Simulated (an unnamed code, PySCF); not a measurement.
Timings for Ge2H2OClF: CCSD(T) and more

Ge2H2OClF (SMILES [F][GeH]1[O][GeH]1[Cl]) has 7 atoms, and is taken here as neutral and with spin multiplicity 1. A run at the CCSD(T)/def2-TZVPP level (228 basis functions) finished in 63 s in the unnamed code, on 4 threads of an Intel Xeon 6975P-C (Granite Rapids).

Neighbour distances include: Ge–Ge 2.31 Å, Ge–Cl 2.13 Å, Ge–F 1.73 Å, Ge–O 1.81 to 1.82 Å. Single points, run with the unnamed code. Each run used 4 threads of an Intel Xeon 6975P-C (Granite Rapids).

Method     Basis                       Energy (hartree)  Correlation energy (hartree)  HOMO–LUMO gap (eV)  Dipole (D)  Wall time  Notes
BLYP-D4    def2-TZVPP (228 functions)  −4790.76187       –                             3.35                –           1.2 s
revPBE-D4  def2-TZVPP (228 functions)  −4790.20620       –                             3.47                –           1.1 s
B97M-V     def2-TZVPP (228 functions)  −4789.70178       –                             3.94                –           4.4 s
r²SCAN-D4  def2-TZVPP (228 functions)  −4790.53491       –                             3.85                3.35        2.7 s      also forces
BHLYP-D4   def2-TZVPP (228 functions)  −4790.54207       –                             7.27                –           2.4 s
HSE06-D4   def2-TZVPP (228 functions)  −4789.79486       –                             4.63                –           2.8 s
PBE0-D4    def2-TZVPP (228 functions)  −4789.80839       –                             5.39                –           2.4 s
PBE-QIDH   def2-TZVPP (228 functions)  −4789.04359       –                             –                   –           3.8 s      25 frozen orbitals
MP2        cc-pVTZ-DK (208 functions)  −4831.94257       −1.06795                      –                   –           19 s       25 frozen orbitals; also forces
RPA@PBE    def2-TZVPP (228 functions)  −4787.55112       −1.79105                      –                   –           3.2 s      25 frozen orbitals
CCSD(T)    def2-TZVPP (228 functions)  −4787.09567       −1.22996                      –                   –           63 s       25 frozen orbitals

On like hardware and at like settings, PBE-QIDH/def2-TZVPP took about 3.0 times as long as BLYP-D4/def2-TZVPP, RPA@PBE/def2-TZVPP about 2.5 times and CCSD(T)/def2-TZVPP about 50 times. No ratio to BLYP-D4/def2-TZVPP is drawn for r²SCAN-D4/def2-TZVPP or MP2/cc-pVTZ-DK, since the runs differ in settings.

The geometry is the same as above. Single points with forces, computed with PySCF 2.14.0. Hardware for each run: 1 thread of an Intel Xeon at 2.7 GHz.

Method  Basis                        Energy (hartree)  HOMO–LUMO gap (eV)  Dipole (D)
PBE     6-31G (89 functions)         −4788.75409       3.29                4.32
r²SCAN  aug-cc-pVDZ (163 functions)  −4790.39667       3.83                3.44
TPSSh   aug-cc-pVDZ (163 functions)  −4790.47181       4.36                3.42

With matching settings and hardware, TPSSh/aug-cc-pVDZ took about as long as r²SCAN/aug-cc-pVDZ.

The CCSD(T)/def2-TZVPP run was launched with:
    dft run in.yaml --threads 4 --pin off --events-out ev --progress --plain --max-ram 10444MiB

Times are wall-clock times, each measured once on a host shared with other jobs, which makes it rough. The times of the unnamed code are those of a development build of December 2026. Unless noted, its times include a search for a lower state from other starts. Results belong to these settings; their convergence is not shown here.
